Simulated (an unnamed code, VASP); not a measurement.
# The cost of calculations on DyCuGe

The system is a crystal of composition DyCuGe. A run at the r²SCAN level (6 atoms, 8×8×4 k mesh) finished in 49 s in the unnamed code, on 4 threads of an Arm Neoverse V2.

Cell: 6 atoms, space group P6_3mc, edges of 4.263, 4.263 and 7.266 Å, angles of 90°, 90° and 120°, 19.06 Å³ per atom. Single point with forces, stress and populations, run with VASP 6.6.1. Settings: plane waves to 600 eV with PAW (Cu, Dy, Ge_d); a 6×6×4 k mesh; spin-polarised; PBE+U (U = 6 eV on Dy). Result: no gap, pressure 0.6 GPa, largest force 0.026 eV/Å, net moment 10.12 μB.

Another cell: 6 atoms, space group P6_3mc, edges of 4.200, 4.200 and 7.481 Å, angles of 90°, 90° and 120°, 19.05 Å³ per atom. Single point with forces and stress, run with the unnamed code. Settings: plane waves to 500 eV with PAW; an 8×8×4 k mesh; no spin polarisation. r²SCAN took 49 s on 4 threads of an Arm Neoverse V2. Result: no gap, pressure 0.6 GPa, largest force 0.121 eV/Å.

The r²SCAN run was launched with `dft run input.yaml --threads 4 --pin off --max-ram 7168MiB --backend cpu --events-out ev --progress --plain --runs-dir out`.

Times are wall-clock times, each measured once on a shared host, where other jobs can slow it. The times of the unnamed code are those of a development build of December 2026. Some runs may not have reached the lowest state. Results belong to these settings; their convergence is not shown here.
